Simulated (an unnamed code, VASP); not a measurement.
# What r²SCAN cost for HfO2

The system is a crystal of composition HfO2. A relaxation of cell and atoms at the r²SCAN+rVV10 level (6 atoms, 6×6×6 k mesh) finished in 81 min in VASP, with 1 MPI rank on an AMD EPYC (Zen 5).

Starting cell: 6 atoms, space group I4/mcm, edges of 4.676 Å, angles of 112.3°, 112.2° and 104.1°, 13.03 Å³ per atom. Relaxation of cell and atoms, computed with VASP 6.6.1. Settings: plane waves to 660 eV with PAW (Hf_pv, O); a 6×6×6 k mesh; no spin polarisation. r²SCAN+rVV10 took 81 min with 1 MPI rank on an AMD EPYC (Zen 5). Result: relaxed volume 12.67 Å³/atom, gap 2.40 eV.

The time of r²SCAN+rVV10 includes a first relaxation with PBE, which took 11 min.

Starting cell: 6 atoms, space group P1, edges of 4.692, 4.711 and 4.689 Å, angles of 113.5°, 112.1° and 104.3°, 12.99 Å³ per atom. Relaxation of cell and atoms, run with the unnamed code. Further output: fields on a grid. Settings: plane waves to 420 eV with PAW; a 6×6×6 k mesh; no spin polarisation. PBEsol result: relaxed volume 13.92 Å³/atom, gap 4.37 eV.

Each step of the r²SCAN+rVV10 run was launched with `mpirun -np 1 vasp_std > vasp.out`.

Each time is the wall time of a single run on a host shared with other jobs, which makes it rough. The unnamed code was a development build of December 2026. Gaps are read on the k mesh, which can miss the band edges. The results hold for the settings shown, and need not be converged.
